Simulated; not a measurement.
# How long does PBE0 take for NbO3?

NbO3 has 4 atoms, and is taken here as neutral and with spin multiplicity 2. A run at the PBE0-D4/def2-TZVPD level (160 basis functions) finished in 3.8 s, on 4 threads of an Arm Neoverse V1, building on an earlier run.

Neighbour distances: Nb–O 1.72 to 1.95 Å, O–O 1.45 Å. Single points, run with an electronic-structure code. Settings: def2-TZVPD (160 functions); unrestricted; no search from other starts; core potential; started from an earlier run. Hardware for each run: 4 threads of an Arm Neoverse V1.

| Method | Energy (hartree) | Wall time |
| --- | --- | --- |
| PBE-D4 | −282.54972 | 2.6 s |
| r²SCAN-D4 | −282.65900 | 6.0 s |
| PBE0-D4 | −282.46991 | 3.8 s |

No ratio to PBE-D4 is drawn for r²SCAN-D4 or PBE0-D4, because of a start from an earlier run.

The PBE0-D4 run was launched with `dft run in.yaml --threads 4 --pin off --events-out ev --progress --plain --max-ram 3916MiB`.

Times are wall-clock times, each measured once on a shared host, where other jobs can slow it. The program was a development build of December 2026, and later builds may differ in speed. The results hold for the settings shown, and need not be converged.
